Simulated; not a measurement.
P3 at 10 levels of theory: results, times and hardware

P3 has 3 atoms, and is taken here as neutral and with spin multiplicity 2. A run at the CCSD(T)/def2-TZVPP level (126 basis functions) finished in 29 s, on 4 threads of an Intel Xeon at 2.5 GHz, building on an earlier run. Every run below took under five minutes.

Neighbour distances: P–P 2.06 Å. Single points, run with an electronic-structure code. Settings: cc-pVDZ (54 functions); unrestricted. Each run used 1 thread of an Arm Neoverse V1.

Method   Energy (hartree)  Correlation energy (hartree)  Wall time  Notes
PBE      −1023.51223       –                             27 s
r²SCAN   −1023.90298       –                             73 s
HF       −1022.17643       –                             6.0 s
B3LYP    −1024.02602       –                             26 s
PBE0     −1023.59194       –                             19 s
ωB97M-V  −1023.91110       –                             92 s
B2PLYP   −1023.57999       –                             16 s       15 frozen orbitals
RPA@PBE  −1022.64577       −0.52028                      35 s       15 frozen orbitals

No ratio to PBE is drawn for the higher levels, because of searches for a lower state. ⟨S²⟩ of the unrestricted determinant reaches 2.14, against 0.75 for a pure spin state.

Another geometry was used too. Neighbour distances: P–P 1.94 Å. Single points, run with an electronic-structure code. Settings: unrestricted; no search from other starts; started from an earlier run. Hardware for each run: 4 threads of an Intel Xeon at 2.5 GHz.

Method   Basis                       Energy (hartree)  Correlation energy (hartree)  Wall time  Notes
PBE-D4   def2-TZVP (111 functions)   −1023.56832       –                             9.0 s      also forces
CCSD(T)  def2-TZVPP (126 functions)  −1022.64010       −0.46239                      29 s       15 frozen orbitals

No cost ratio is given, since the runs differ in settings. ⟨S²⟩ of the unrestricted determinant reaches 1.23, against 0.75 for a pure spin state. The T1 diagnostic reaches 0.059, so coupled cluster is less dependable here than usual.

The CCSD(T)/def2-TZVPP run was launched with:
    dft run in.yaml --threads 4 --pin off --events-out ev --progress --plain --max-ram 3916MiB

Times are wall-clock times, each measured once on a host shared with other jobs, which makes it rough. The program was a development build of December 2026, and later builds may differ in speed. Unless noted, its times include a search for a lower state from other starts. The results hold for the settings shown, and need not be converged.
